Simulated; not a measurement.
# What PBEsol and r²SCAN cost for ZnSiP2

The system is a crystal of composition ZnSiP2. A relaxation of cell and atoms at the r²SCAN+rVV10 level (8 atoms, 6×4×4 k mesh) finished in 48 s, on 4 threads of an Arm Neoverse V2. Every run below took under a minute.

Starting cell: 8 atoms, space group Pmc2_1, edges of 3.693, 6.551 and 6.183 Å, angles of 90°, 18.70 Å³ per atom. Relaxation of cell and atoms, computed with an electronic-structure code. Settings: plane waves to 500 eV with PAW; a 6×4×4 k mesh; no spin polarisation. r²SCAN+rVV10 took 48 s on 4 threads of an Arm Neoverse V2. Result: relaxed volume 18.77 Å³/atom, gap 1.02 eV.

Starting cell: 8 atoms, space group Pmc2_1, edges of 3.589, 6.216 and 5.860 Å, angles of 90°, 16.34 Å³ per atom. Relaxation of cell and atoms, computed with an electronic-structure code. Further output: fields on a grid. Settings: plane waves to 420 eV with PAW; a 6×4×4 k mesh; no spin polarisation. PBEsol took 35 s on 4 threads of an Arm Neoverse V2. Result: relaxed volume 18.70 Å³/atom, gap 0.69 eV.

The r²SCAN+rVV10 run was launched with `dft run input.yaml --threads 4 --pin off --max-ram 4608MiB --backend cpu --events-out ev --progress --plain --runs-dir out`.

Times are wall-clock times, each measured once on a host shared with other jobs, which makes it rough. The program was a development build of December 2026, and later builds may differ in speed. Gaps are read on the k mesh, which can miss the band edges. The results hold for the settings shown, and need not be converged.
